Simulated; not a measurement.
# The cost of calculations on LaNbF2

The system is a crystal of composition LaNbF2. A run at the r²SCAN level (8 atoms, 8×6×6 k mesh) needed 74 s, on 1 thread of an Intel Xeon 6975P-C (Granite Rapids).

Cell: 8 atoms, space group Amm2, edges of 4.390, 7.061 and 7.061 Å, angles of 62.5°, 90° and 90°, 24.27 Å³ per atom. Single points with forces and stress, run with an electronic-structure code. Settings: an 8×6×6 k mesh; no spin polarisation. Each one ran with 1 thread of an Intel Xeon 6975P-C (Granite Rapids).
- PBE (plane waves to 420 eV with PAW; also bands on a path, DOS, Bader charges, populations and fields on a grid): 3.1 min; no gap, pressure 0.0 GPa, largest force 0.007 eV/Å
- r²SCAN (plane waves to 500 eV with PAW): 74 s; no gap, pressure −1.1 GPa, largest force 0.265 eV/Å

No cost ratio is given, since the runs differ in settings.

The r²SCAN run was launched with `dft run input.yaml --threads 1 --pin off --max-ram 2560MiB --backend cpu --events-out ev --progress --plain --runs-dir out`.

Times are wall-clock times, each measured once on a shared host, where other jobs can slow it. The program was a development build of December 2026, and later builds may differ in speed. The results hold for the settings shown, and need not be converged.
